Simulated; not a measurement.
# Be16Se3S13: results and run times by method

The system is a periodic cell of composition Be16Se3S13. A run at the HSE06 level (64 atoms, 1×1×1 shifted k mesh) finished in 21 s, on one NVIDIA GB300 GPU and 8 threads of an Arm Neoverse V2. Every run below took under a minute.

Cell: 64 atoms, edges of 9.785 Å, angles of 90°, 14.64 Å³ per atom. Single point with forces, populations and analysis of states, run with an electronic-structure code. Settings: plane waves to 420 eV with PAW; a 1×1×1 shifted k mesh; no spin polarisation; symmetry off. HSE06 took 21 s on one NVIDIA GB300 GPU and 8 threads of an Arm Neoverse V2. Result: largest force 0.036 eV/Å.

At one k point in this cell, the results of HSE06 may be off.

Starting cell: 64 atoms, space group P1, edges of 9.787 Å, angles of 90°, 14.65 Å³ per atom. Relaxation of the atoms and part of the cell, computed with an electronic-structure code. Further output: populations. Settings: plane waves to 420 eV with PAW; a 1×1×1 shifted k mesh; no spin polarisation; symmetry off. PBEsol took 9.4 s on one NVIDIA GB300 GPU and 8 threads of an Arm Neoverse V2. Result: relaxed volume 14.64 Å³/atom, gap 3.55 eV.

The HSE06 run was launched with `dft run in.yaml --threads 8 --pin off --max-ram 118750MiB --runs-dir r --events-out ev --progress --plain --backend cuda --devices 0,`.

Each time is the wall time of a single run on a shared host, where other jobs can slow it. Other jobs may have used the GPU too. The program was a development build of December 2026, and later builds may differ in speed. Gaps are read on the k mesh, which can miss the band edges. Results belong to these settings; their convergence is not shown here.
